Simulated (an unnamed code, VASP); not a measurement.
# Sr8Zr8HO24 at 3 levels of theory: results, times and hardware

The system is a supercell of composition Sr8Zr8HO24 with a charge of +1 per cell. A run at the HSE06 level (41 atoms, 1×1×1 shifted k mesh) needed 28 s in the unnamed code, on one NVIDIA H100 GPU and 2 threads of an AMD EPYC 7R13 (Zen 3).

Cell: 41 atoms, edges of 8.260 Å, angles of 90°, 13.75 Å³ per atom. Single points with forces, populations and analysis of states, run with the unnamed code. Settings: a 1×1×1 shifted k mesh; no spin polarisation; symmetry off. Hardware for each run: one NVIDIA H100 GPU and 2 threads of an AMD EPYC 7R13 (Zen 3).

| Method | Basis | Gap (eV) | Largest force (eV/Å) | Wall time | Notes |
| --- | --- | --- | --- | --- | --- |
| r²SCAN | PAW, 500 eV | 4.76 | 0.701 | 13 s | also fields on a grid |
| HSE06 | PAW, 420 eV | 5.84 | 0.882 | 28 s |  |

No ratio is drawn from the two times, since the runs differ in settings. The forces show that the atoms are well away from equilibrium.

Cell: 41 atoms, edges of 8.260 Å, angles of 90°, 13.75 Å³ per atom. Its atoms' positions may differ from those above. Single point with forces and stress, computed with VASP 6.6.1. Settings: plane waves to 520 eV with PAW (H, O, Sr_sv, Zr_sv); a 1×1×1 shifted k mesh; no spin polarisation; symmetry off; PBEsol. Result: largest force 0.116 eV/Å.

A busy host probably lengthened the run of PBEsol.

The HSE06 run was launched with `dft run in.yaml --threads 2 --pin off --max-ram 20900MiB --runs-dir r --events-out ev --progress --plain --backend cuda --devices 0, --max-vram 18GiB`.

Times are wall-clock times, each measured once on a host shared with other jobs, which makes it rough. Other jobs may have used the GPU too. The times of the unnamed code are those of a development build of December 2026. Gaps lie between the cell's highest filled and lowest empty level on the k mesh. The 1×1×1 mesh is coarse, and a denser one would cost more. The results hold for the settings shown, and need not be converged.
